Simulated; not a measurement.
# The cost of calculations on Pd3Bi2S2

The system is a crystal of composition Pd3Bi2S2. A run at the r²SCAN level (14 atoms, 6×6×6 k mesh) took 5.4 min, on 1 thread of an Arm Neoverse N1.

Cell: 14 atoms, space group I2_13, edges of 7.265 Å, angles of 109.5°, 21.08 Å³ per atom. Single points with forces and stress, run with an electronic-structure code. Settings: no spin polarisation.

| Method | Basis | k mesh | Gap (eV) | Pressure (GPa) | Largest force (eV/Å) | Wall time | Hardware | Notes |
| --- | --- | --- | --- | --- | --- | --- | --- | --- |
| PBE | PAW, 420 eV | 4×4×4 | none | 2.1 | 0.151 | 37 s | 1 thread, AMD EPYC (Zen 3) |  |
| r²SCAN | PAW, 500 eV | 6×6×6 | none | 0.0 | 0.009 | 5.4 min | 1 thread, Arm Neoverse N1 | also populations and field gradients |

No cost ratio is given, since the runs differ in hardware and settings.

Starting cell: 14 atoms, space group I2_13, edges of 7.229 Å, angles of 109.5°, 20.77 Å³ per atom. Relaxation of the atoms, computed with an electronic-structure code. Further output: DOS, Bader charges, populations and fields on a grid. Settings: plane waves to 500 eV with PAW; a 5×5×5 k mesh; no spin polarisation; started from an earlier run. r²SCAN took 8.9 min on 2 threads of an Arm Neoverse N1. Result: no gap.

The r²SCAN (single point) run was launched with `dft run input.yaml --threads 1 --pin off --max-ram 2560MiB --backend cpu --events-out ev --progress --plain --runs-dir out`.

Times are wall-clock times, each measured once on a shared host, where other jobs can slow it. The program was a development build of December 2026, and later builds may differ in speed. Results belong to these settings; their convergence is not shown here.
